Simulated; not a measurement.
# The cost of calculations on C15H17B3

C15H17B3 (SMILES CB1C=CC=C1C1=CC=C(C2=CC=CB2C)B1C) has 35 atoms, and is taken here as neutral and with spin multiplicity 3, which need not be its ground state. A run at the PBE0-D4/def2-TZVP level (660 basis functions) took 19 s, on one NVIDIA H100 GPU and 2 threads of an AMD EPYC 7R13 (Zen 3). Every run below took under a minute.

Neighbour distances: C–C 1.38 to 1.47 Å, B–C 1.56 to 1.63 Å, C–H 1.10 to 1.12 Å. Single points, run with an electronic-structure code. Settings: unrestricted; no search from other starts. Each one ran with one NVIDIA H100 GPU and 2 threads of an AMD EPYC 7R13 (Zen 3).
- PBE-D4 (def2-TZVP, 660 functions; density fitting; started from an earlier run): 12 s; energy −655.64498 hartree
- B97M-V (cc-pVDZ, 337 functions; also forces): 17 s; energy −656.42167 hartree, dipole 0.31 D
- PBE0-D4 (def2-TZVP, 660 functions; density fitting): 19 s; energy −655.71990 hartree

No ratio to PBE-D4/def2-TZVP is drawn for B97M-V/cc-pVDZ or PBE0-D4/def2-TZVP, since the runs differ in settings.

The PBE0-D4/def2-TZVP run was launched with `dft run in.yaml --threads 2 --pin off --events-out ev --progress --plain --max-ram 32768MiB --backend cuda --devices 0, --max-vram 18GiB`.

Times are wall-clock times, each measured once on a host shared with other jobs, which makes it rough. Other jobs may have used the GPU too. The program was a development build of December 2026, and later builds may differ in speed. The results hold for the settings shown, and need not be converged.
